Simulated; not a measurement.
# Li19 at 8 levels of theory: results, times and hardware

Li19 has 19 atoms, and is taken here with a charge of −1 and with spin multiplicity 1. A run at the RPA@PBE/def2-TZVPD level (323 basis functions) took 16 s, on 4 threads of an Intel Xeon 6975P-C (Granite Rapids), building on an earlier run.

Neighbour distances: Li–Li 3.07 to 3.14 Å. Single points, run with an electronic-structure code. Settings: no search from other starts. Hardware for each run: 4 threads of an Intel Xeon 6975P-C (Granite Rapids).

| Method | Basis | Energy (hartree) | Correlation energy (hartree) | HOMO–LUMO gap (eV) | Wall time | Notes |
| --- | --- | --- | --- | --- | --- | --- |
| PBE | def2-TZVPD (323 functions) | −142.57930 | – | 0.56 | 4.4 s | started from an earlier run |
| r²SCAN | def2-TZVPD (323 functions) | −142.88550 | – | 0.67 | 8.0 s | started from an earlier run |
| HF | STO-3G (95 functions) | −139.33750 | – | 3.58 | 0.80 s |  |
| B3LYP | def2-TZVPD (323 functions) | −143.04612 | – | 1.08 | 9.0 s | started from an earlier run |
| PBE0 | def2-TZVPD (323 functions) | −142.63636 | – | 1.26 | 7.0 s | started from an earlier run |
| ωB97M-V | def2-SVPD (228 functions) | −142.59101 | – | – | 1.8 min | also forces |
| MP2 | def2-TZVPD (323 functions) | −142.51803 | −1.04449 | – | 64 s | no frozen orbitals; started from an earlier run |
| RPA@PBE | def2-TZVPD (323 functions) | −143.38915 | −1.97160 | – | 16 s | no frozen orbitals; started from an earlier run |

No ratio to PBE/def2-TZVPD is drawn for the higher levels, because of different settings or a start from an earlier run. The highest filled level lies above zero in at least one run, where the extra charge is then held only by the finite basis.

The RPA@PBE/def2-TZVPD run was launched with `dft run in.yaml --threads 4 --pin off --events-out ev --progress --plain --max-ram 8704MiB`.

Times are wall-clock times, each measured once on a shared host, where other jobs can slow it. The program was a development build of December 2026, and later builds may differ in speed. The results hold for the settings shown, and need not be converged.
